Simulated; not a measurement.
# WH2O at 11 levels of theory: results, times and hardware

WH2O has 4 atoms, and is taken here as neutral and with spin multiplicity 5, which need not be its ground state. A run at the CCSDT(Q)/def2-TZVPP level (115 basis functions) needed 2.5 min, on one NVIDIA H100 GPU and 2 threads of an AMD EPYC 7R13 (Zen 3). Every run below took under five minutes.

Neighbour distances: W–O 2.15 Å, O–H 0.97 Å. Single points, run with an electronic-structure code. Settings: unrestricted; core potential.

| Method | Basis | Energy (hartree) | Correlation energy (hartree) | Dipole (D) | Wall time | Hardware | Notes |
| --- | --- | --- | --- | --- | --- | --- | --- |
| PBE | def2-TZVPP (115 functions) | −143.35105 | – | – | 4.0 s | 1 × NVIDIA H100 + 2 threads, AMD EPYC 7R13 (Zen 3) |  |
| B97M-V | def2-TZVPP (115 functions) | −143.37569 | – | – | 18 s | 1 × NVIDIA H100 + 2 threads, AMD EPYC 7R13 (Zen 3) |  |
| r²SCAN | def2-TZVPP (115 functions) | −143.39801 | – | 4.89 | 10 s | 1 × NVIDIA H100 + 2 threads, AMD EPYC 7R13 (Zen 3) | also forces |
| HF | def2-TZVPP (115 functions) | −142.39111 | – | – | 12 s | 1 thread, AMD EPYC 7R13 (Zen 3) |  |
| B3LYP | def2-TZVPP (115 functions) | −143.43032 | – | – | 5.5 s | 1 × NVIDIA H100 + 2 threads, AMD EPYC 7R13 (Zen 3) |  |
| PBE0 | def2-TZVPP (115 functions) | −143.31076 | – | 4.62 | 5.5 s | 1 × NVIDIA H100 + 2 threads, AMD EPYC 7R13 (Zen 3) | also forces |
| ωB97M-V | def2-TZVPP (115 functions) | −143.28899 | – | 4.82 | 12 s | 1 × NVIDIA H100 + 2 threads, AMD EPYC 7R13 (Zen 3) | also forces |
| B2PLYP | def2-TZVPP (115 functions) | −143.15806 | – | – | 7.0 s | 1 × NVIDIA H100 + 2 threads, AMD EPYC 7R13 (Zen 3) | 5 frozen orbitals |
| RPA@PBE | def2-TZVPP (115 functions) | −142.97830 | −0.62067 | – | 24 s | 1 × NVIDIA H100 + 2 threads, AMD EPYC 7R13 (Zen 3) | 5 frozen orbitals |
| CCSD(T) | def2-SVP (56 functions) | −142.59144 | −0.30437 | – | 10 s | 1 thread, AMD EPYC 7R13 (Zen 3) | 5 frozen orbitals |
| CCSDT(Q) | def2-TZVPP (115 functions) | −142.79005 | −0.39894 | – | 2.5 min | 1 × NVIDIA H100 + 2 threads, AMD EPYC 7R13 (Zen 3) | 5 frozen orbitals |

No ratio to PBE/def2-TZVPP is drawn for the higher levels, because of different hardware or settings or searches for a lower state. ⟨S²⟩ of the unrestricted determinant reaches 6.30, against 6.00 for a pure spin state. The T1 diagnostic reaches 0.049, so coupled cluster is less dependable here than usual.

The CCSDT(Q)/def2-TZVPP run was launched with `dft run in.yaml --threads 2 --pin off --events-out ev --progress --plain --max-ram 16896MiB --backend cuda --devices 0, --max-vram 18GiB`.

Each time is the wall time of a single run on a host shared with other jobs, which makes it rough. Other jobs may have used the GPU too. The times of the program are those of a development build of December 2026. Unless noted, its times include a search for a lower state from other starts. Results belong to these settings; their convergence is not shown here.
